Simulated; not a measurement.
# How long does HSE06 take for GaSi47C48?

The system is a supercell of composition GaSi47C48 with a charge of +1 per cell. A run at the HSE06 level (96 atoms, 1×1×1 shifted k mesh) finished in 17 s, on one NVIDIA H100 GPU and 4 threads of an AMD EPYC 7R13 (Zen 3), building on an earlier run. Every run below took under a minute.

Cell: 96 atoms, edges of 10.718, 10.718 and 10.129 Å, angles of 90°, 90° and 120°, 10.50 Å³ per atom. Single points with forces, computed with an electronic-structure code. Settings: no spin polarisation. Hardware for each run: one NVIDIA H100 GPU and 4 threads of an AMD EPYC 7R13 (Zen 3).

| Method | Basis | k mesh | Gap (eV) | Largest force (eV/Å) | Wall time | Notes |
| --- | --- | --- | --- | --- | --- | --- |
| PBE | PAW, 420 eV | 2×2×2 shifted | 0.07 | 0.417 | 5.9 s | started from an earlier run; also populations and analysis of states |
| r²SCAN | PAW, 500 eV | 1×1×1 shifted | 0.22 | 0.055 | 2.9 s |  |
| HSE06 | PAW, 420 eV | 1×1×1 shifted | – | 0.216 | 17 s | started from an earlier run; also populations and analysis of states |

No ratio to PBE is drawn for r²SCAN or HSE06, since the runs differ in settings. At one k point in this cell, the results of HSE06 may be off.

Times are wall-clock times, each measured once on a shared host, where other jobs can slow it. Other jobs may have used the GPU too. The program was a development build of December 2026, and later builds may differ in speed. Gaps lie between the cell's highest filled and lowest empty level on the k mesh. The results hold for the settings shown, and need not be converged.
